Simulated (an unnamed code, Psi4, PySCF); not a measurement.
# How long does CCSD(T) take for CH5NOSi?

CH5NOSi has 9 atoms, and is taken here as neutral and with spin multiplicity 1. A run at the CCSD(T)/def2-TZVPP level (205 basis functions) took 86 s in the unnamed code, on 2 threads of an Arm Neoverse V1.

Neighbour distances include: Si–O 1.65 Å, Si–N 1.72 Å, C–O 1.41 Å, N–H 1.01 Å. Single points, run with the unnamed code. Each run used 2 threads of an Arm Neoverse V1.

| Method | Basis | Energy (hartree) | Correlation energy (hartree) | HOMO–LUMO gap (eV) | Dipole (D) | Wall time | Notes |
| --- | --- | --- | --- | --- | --- | --- | --- |
| LDA | def2-TZVPP (205 functions) | −458.17836 | – | 4.09 | – | 1.4 s |  |
| revPBE-D4 | def2-TZVPP (205 functions) | −460.60565 | – | 4.17 | – | 2.4 s |  |
| B97M-V | def2-TZVPP (205 functions) | −460.59601 | – | 4.59 | – | 12 s |  |
| r²SCAN-D4 | def2-TZVPP (205 functions) | −460.58184 | – | 4.47 | 3.01 | 6.0 s | also forces |
| CAM-B3LYP-D4 | def2-TZVPP (205 functions) | −460.64698 | – | 8.46 | – | 3.7 s |  |
| HSE06-D4 | def2-TZVPP (205 functions) | −460.37442 | – | 5.28 | – | 3.5 s |  |
| PBE0-D4 | def2-TZVPP (205 functions) | −460.38988 | – | 6.06 | – | 3.2 s |  |
| B2PLYP | def2-TZVPP (205 functions) | −460.45601 | – | – | – | 6.5 s | 8 frozen orbitals |
| MP2 | def2-QZVPP (391 functions) | −459.94601 | −0.78215 | – | – | 23 s | 8 frozen orbitals |
| RPA@PBE | def2-TZVPP (205 functions) | −460.28362 | −1.18585 | – | – | 8.0 s | 8 frozen orbitals |
| CCSD(T) | def2-TZVPP (205 functions) | −459.93586 | −0.78968 | – | – | 86 s | 8 frozen orbitals |

With matching settings and hardware, B2PLYP/def2-TZVPP took about 4.7 times as long as LDA/def2-TZVPP, RPA@PBE/def2-TZVPP about 5.7 times and CCSD(T)/def2-TZVPP about 61 times. No ratio to LDA/def2-TZVPP is drawn for r²SCAN-D4/def2-TZVPP or MP2/def2-QZVPP, since the runs differ in settings.

Another geometry was used too. Neighbour distances include: Si–O 1.66 Å, Si–N 1.70 Å, C–O 1.41 Å, N–H 1.01 Å. Single points, computed with PySCF 2.14.0. Settings: def2-TZVPP (205 functions). Each run used 1 thread of an Arm Neoverse V2.

| Method | Energy (hartree) | Correlation energy (hartree) | HOMO–LUMO gap (eV) | Dipole (D) | Notes |
| --- | --- | --- | --- | --- | --- |
| PBE-D4 | −460.35866 | – | 3.93 | 0.96 |  |
| r²SCAN-D4 | −460.58342 | – | 4.25 | 1.01 | density fitting with def2-universal-jkfit |
| B3LYP-D4 | −460.74091 | – | 5.50 | 0.77 |  |
| MP2 | −459.87589 | −0.72775 | – | – | 8 frozen orbitals |

No ratio to PBE-D4 is drawn for r²SCAN-D4, B3LYP-D4 or MP2, since the runs differ in settings.

Neighbour distances include: Si–O 1.66 Å, Si–N 1.70 Å, C–O 1.41 Å, N–H 1.01 Å. Single points, computed with Psi4 1.11. Settings: density fitting. Each one ran with 2 threads of an Intel Xeon Platinum 8259CL (Cascade Lake).

| Method | Basis | Energy (hartree) | Correlation energy (hartree) | HOMO–LUMO gap (eV) | Dipole (D) | Notes |
| --- | --- | --- | --- | --- | --- | --- |
| PBE-D4 | def2-TZVPP (205 functions) | −460.35879 | – | 3.93 | 0.96 |  |
| r²SCAN-D4 | def2-TZVPP (205 functions) | −460.58339 | – | 4.25 | 1.01 |  |
| ωB97M-V | def2-TZVPP (205 functions) | −460.62251 | – | 9.99 | 0.71 |  |
| MP2 | def2-QZVPP (391 functions) | −459.94720 | −0.78143 | – | – | 8 frozen orbitals; density fitting for correlation |
| CCSD(T) | def2-TZVPP (205 functions) | −459.93767 | −0.78965 | – | – | 8 frozen orbitals; density fitting for correlation |

No ratio to PBE-D4/def2-TZVPP is drawn for the higher levels, since the runs differ in settings.

The CCSD(T)/def2-TZVPP (unnamed code) run was launched with `dft run in.yaml --threads 2 --pin off --events-out ev --progress --plain --max-ram 4352MiB`.

Times are wall-clock times, each measured once on a host shared with other jobs, which makes it rough. The times of the unnamed code are those of a development build of December 2026. Unless noted, its times include a search for a lower state from other starts. The results hold for the settings shown, and need not be converged.
